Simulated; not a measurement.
# C8H18S at 2 levels of theory: results, times and hardware

C8H18S has 27 atoms, and is taken here with a charge of −1 and with spin multiplicity 2. A run at the B3LYP-D4/aug-cc-pVDZ level (373 basis functions) finished in 64 s, on one NVIDIA H100 GPU and 4 threads of an AMD EPYC 7R13 (Zen 3).

Neighbour distances: C–S 1.82 Å, C–C 1.52 Å, C–H 1.09 to 1.10 Å. Single points with forces, computed with an electronic-structure code. Hardware for each run: one NVIDIA H100 GPU and 4 threads of an AMD EPYC 7R13 (Zen 3).
- BLYP-D4 (ANO-RCC-VTZP, 526 functions; unrestricted; density fitting): 37 s; energy −715.08395 hartree
- B3LYP-D4 (aug-cc-pVDZ, 373 functions; restricted open-shell): 64 s; energy −713.97150 hartree

No ratio is drawn from the two times, since the runs differ in settings.

The B3LYP-D4/aug-cc-pVDZ run was launched with `dft run in.yaml --threads 4 --pin off --events-out ev --progress --plain --max-ram 66560MiB --backend cuda --devices 0, --max-vram 37GiB`.

Each time is the wall time of a single run on a shared host, where other jobs can slow it. Other jobs may have used the GPU too. The program was a development build of December 2026, and later builds may differ in speed. Unless noted, its times include a search for a lower state from other starts. The results hold for the settings shown, and need not be converged.
